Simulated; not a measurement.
# What PBE and CCSD(T) cost for C3H21AlGe2Si7

C3H21AlGe2Si7 has 34 atoms, and is taken here as neutral and with spin multiplicity 1. A run at the CCSD(T)/def2-SVP level (294 basis functions) took 28 s, on one NVIDIA H100 GPU and 11 threads of an AMD EPYC 7R13 (Zen 3). Every run below took under a minute.

Neighbour distances include: Ge–Ge 2.47 Å, Ge–Si 2.39 to 2.40 Å, Al–Ge 2.46 Å, Ge–C 1.97 Å. Single points, run with an electronic-structure code. Each one ran with one NVIDIA H100 GPU and 11 threads of an AMD EPYC 7R13 (Zen 3).

| Method | Basis | Energy (hartree) | Dipole (D) | Wall time | Notes |
| --- | --- | --- | --- | --- | --- |
| LDA | def2-TZVPP | −6533.42600 | 2.70 | 16 s | also forces |
| PBE-D4 | def2-TZVPP | −6548.16244 | 2.75 | 15 s | also forces |
| B97M-V | def2-TZVPP | −6548.76837 | 2.92 | 17 s | also forces |
| r²SCAN-D4 | def2-TZVPP | −6549.82365 | 2.68 | 17 s | also forces |
| B3LYP-D4 | def2-TZVPP | −6550.44294 | 2.62 | 18 s | also forces |
| PBE0-D4 | def2-TZVPP | −6548.52317 | 2.65 | 15 s | also forces |
| ωB97M-V | def2-TZVPP | −6549.60282 | 2.64 | 24 s | also forces |
| B2PLYP | def2-TZVPP | −6548.25873 | – | 16 s |  |
| MP2 | def2-TZVPP | −6543.22473 | – | 19 s |  |
| CCSD(T) | def2-SVP (294 functions) | −6541.66056 | – | 28 s |  |

No ratio to PBE-D4/def2-TZVPP is drawn for the higher levels, because of different settings or a GPU on a shared host.

Each time is the wall time of a single run on a host shared with other jobs, which makes it rough. Other jobs may have used the GPU too. The program was a development build of December 2026, and later builds may differ in speed. Unless noted, its times include a search for a lower state from other starts. The results hold for the settings shown, and need not be converged.
